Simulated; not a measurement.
# What r²SCAN and CCSD(T) cost for CH3FS

CH3FS (SMILES [CH2][SH+]F) has 6 atoms, and is taken here with a charge of +1 and with spin multiplicity 2. A run at the CCSD(T)/def2-TZVP level (117 basis functions) took 58 s, on 1 thread of an Arm Neoverse V1. Every run below took under a minute.

Neighbour distances: S–F 1.61 Å, C–S 1.73 Å, S–H 1.37 Å, C–H 1.10 Å. Single points, run with an electronic-structure code. Settings: unrestricted. Each one ran with 1 thread of an Arm Neoverse V1.
- PBE0 (def2-TZVPD, 150 functions; also forces): 8.4 s; energy −537.33050 hartree
- CCSD(T) (def2-TZVP, 117 functions; 7 frozen orbitals): 58 s; energy −536.88684 hartree, correlation energy −0.60825 hartree

No cost ratio is given, since the runs differ in settings.

Another geometry was used too. Neighbour distances: S–F 1.62 Å, C–S 1.71 Å, S–H 1.39 Å, C–H 1.08 Å. Single point, run with an electronic-structure code. Settings: def2-SVP (61 functions); unrestricted; no search from other starts. r²SCAN-D4 took 2.9 s on 1 thread of an Arm Neoverse V1. Result: energy −537.19265 hartree.

The CCSD(T)/def2-TZVP run was launched with `dft run input.yaml --threads 1 --pin off --max-ram 2610MiB --events-out events.jsonl --progress --plain --runs-dir runs`.

Each time is the wall time of a single run on a host shared with other jobs, which makes it rough. The program was a development build of December 2026, and later builds may differ in speed. Unless noted, its times include a search for a lower state from other starts. Results belong to these settings; their convergence is not shown here.
